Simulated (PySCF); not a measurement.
# What ωB97X-D and PBE0 cost for C6H11OP

C6H11OP (SMILES CC(C)(C)CP=C=O) has 19 atoms, and is taken here as neutral and with spin multiplicity 1. A TDDFT calculation at the PBE0/def2-SVPD level (255 basis functions) finished in 67 s in PySCF, on 1 thread of an Arm Neoverse V1.

Neighbour distances: C–P 1.64 to 1.89 Å, C–O 1.16 Å, C–C 1.53 Å, C–H 1.09 Å. TDDFT calculations with polarisability, computed with PySCF 2.14.0 (with in-house routines). Settings: def2-SVPD (255 functions); density fitting. Each run used 1 thread of an Arm Neoverse V1.

| Method | Lowest singlet excitation (eV) | HOMO–LUMO gap (eV) | Wall time | Notes |
| --- | --- | --- | --- | --- |
| PBE0 | 2.92 | 4.78 | 67 s | 6 singlets and 2 triplets; also fields on a grid |
| ωB97X-D | 2.88 | 8.35 | 63 s | 6 singlets; continuum solvent, benzene |

No ratio is drawn from the two times, since the runs differ in settings.

Each time is the wall time of a single run on a shared host, where other jobs can slow it. Results belong to these settings; their convergence is not shown here.
